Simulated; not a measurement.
# Timings for GeSi2NH6Cl: PBE0 and HSE06

GeSi2NH6Cl has 11 atoms, and is taken here with a charge of +1 and with spin multiplicity 2. A run at the HSE06-D3(BJ)/def2-TZVP level (226 basis functions) finished in 24 s, on 4 threads of an AMD EPYC 9R45 (Zen 5). Every run below took under a minute.

Neighbour distances: Ge–Cl 2.21 Å, Ge–N 1.85 Å, Si–N 1.74 to 1.75 Å, Si–H 1.48 to 1.49 Å. Single point with forces, computed with an electronic-structure code. Settings: def2-TZVP (226 functions); unrestricted. HSE06-D3(BJ) took 24 s on 4 threads of an AMD EPYC 9R45 (Zen 5). Result: energy −3173.60975 hartree.

Another geometry was used too. Neighbour distances: Ge–Cl 2.22 Å, Ge–N 1.85 Å, Si–N 1.76 to 1.78 Å, Si–H 1.49 to 1.50 Å. Single point, computed with an electronic-structure code. Settings: def2-SVPD (181 functions); unrestricted. PBE0 took 54 s on 2 threads of an Intel Xeon Platinum 8259CL (Cascade Lake). Result: energy −3172.94358 hartree.

The HSE06-D3(BJ)/def2-TZVP run was launched with `dft run in.yaml --threads 4 --pin off --events-out ev --progress --plain --max-ram 11315MiB`.

Each time is the wall time of a single run on a shared host, where other jobs can slow it. The times of the program are those of a development build of December 2026. Unless noted, its times include a search for a lower state from other starts. The results hold for the settings shown, and need not be converged.
